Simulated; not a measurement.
# How long does CCSD(T) take for SiH3O2Cl?

SiH3O2Cl has 7 atoms, and is taken here as neutral and with spin multiplicity 1. A run at the CCSD(T)/def2-TZVPP level (188 basis functions) needed 60 s, on 2 threads of an Arm Neoverse V2. Every run below took under five minutes.

Neighbour distances: Si–Cl 2.06 Å, Si–O 1.62 to 1.63 Å, Si–H 1.47 Å, O–H 0.96 Å. Single points, computed with an electronic-structure code. Hardware for each run: 2 threads of an Arm Neoverse V2.

| Method | Basis | Energy (hartree) | Correlation energy (hartree) | HOMO–LUMO gap (eV) | Wall time | Notes |
| --- | --- | --- | --- | --- | --- | --- |
| LDA | def2-TZVPP (188 functions) | −898.47033 | – | – | 1.2 s |  |
| PBE-D4 | def2-TZVPP (188 functions) | −901.70458 | – | – | 2.1 s |  |
| B97M-V | def2-TZVPP (188 functions) | −901.96111 | – | – | 9.0 s |  |
| r²SCAN-D4 | def2-TZVPP (188 functions) | −902.07491 | – | – | 4.7 s |  |
| HF | STO-3G (31 functions) | −889.69876 | – | – | 0.10 s |  |
| B3LYP-D4 | def2-TZVPP (188 functions) | −902.24576 | – | – | 3.3 s |  |
| PBE0-D4 | def2-TZVPP (188 functions) | −901.77082 | – | 9.87 | 3.2 s |  |
| ωB97M-V | def2-TZVPP (188 functions) | −902.11672 | – | – | 9.5 s |  |
| B2PLYP | def2-TZVPP (188 functions) | −901.85889 | – | – | 5.5 s | 12 frozen orbitals |
| MP2 | def2-QZVPP (344 functions) | −901.05826 | −0.85788 | – | 16 s | 12 frozen orbitals |
| RPA@PBE | def2-TZVPP (188 functions) | −901.36380 | −1.24417 | – | 4.5 s | 12 frozen orbitals |
| CCSD(T) | def2-TZVPP (188 functions) | −901.01615 | −0.84561 | – | 60 s | 12 frozen orbitals |

On like hardware and at like settings, B2PLYP/def2-TZVPP took about 2.6 times as long as PBE-D4/def2-TZVPP, RPA@PBE/def2-TZVPP about 2.1 times and CCSD(T)/def2-TZVPP about 28 times. No ratio to PBE-D4/def2-TZVPP is drawn for MP2/def2-QZVPP, since the runs differ in settings.

The CCSD(T)/def2-TZVPP run was launched with `dft run in.yaml --threads 2 --pin off --events-out ev --progress --plain --max-ram 4352MiB`.

Each time is the wall time of a single run on a shared host, where other jobs can slow it. The program was a development build of December 2026, and later builds may differ in speed. Unless noted, its times include a search for a lower state from other starts. Results belong to these settings; their convergence is not shown here.
